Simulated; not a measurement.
# Ca2H2O3: results and run times by method

Ca2H2O3 has 7 atoms, and is taken here with a charge of −1 and with spin multiplicity 2. A run at the PBE0-D4/def2-TZVPD level (210 basis functions) finished in 7.5 s, on 4 threads of an Arm Neoverse V2, building on an earlier run. Every run below took under a minute.

Neighbour distances: Ca–Ca 4.10 Å, Ca–O 2.03 to 2.05 Å, O–H 0.96 Å. Single points, run with an electronic-structure code. Settings: def2-TZVPD (210 functions); unrestricted; no search from other starts; started from an earlier run. Each run used 4 threads of an Arm Neoverse V2.

| Method | Energy (hartree) | Wall time |
| --- | --- | --- |
| PBE-D4 | −1581.69463 | 3.7 s |
| r²SCAN-D4 | −1582.18121 | 10 s |
| PBE0-D4 | −1581.76014 | 7.5 s |

No ratio to PBE-D4 is drawn for r²SCAN-D4 or PBE0-D4, because of a start from an earlier run. The highest filled level lies above zero in at least one run, where the extra charge is then held only by the finite basis.

The PBE0-D4 run was launched with `dft run in.yaml --threads 4 --pin off --events-out ev --progress --plain --max-ram 3916MiB`.

Times are wall-clock times, each measured once on a shared host, where other jobs can slow it. The times of the program are those of a development build of December 2026. The results hold for the settings shown, and need not be converged.
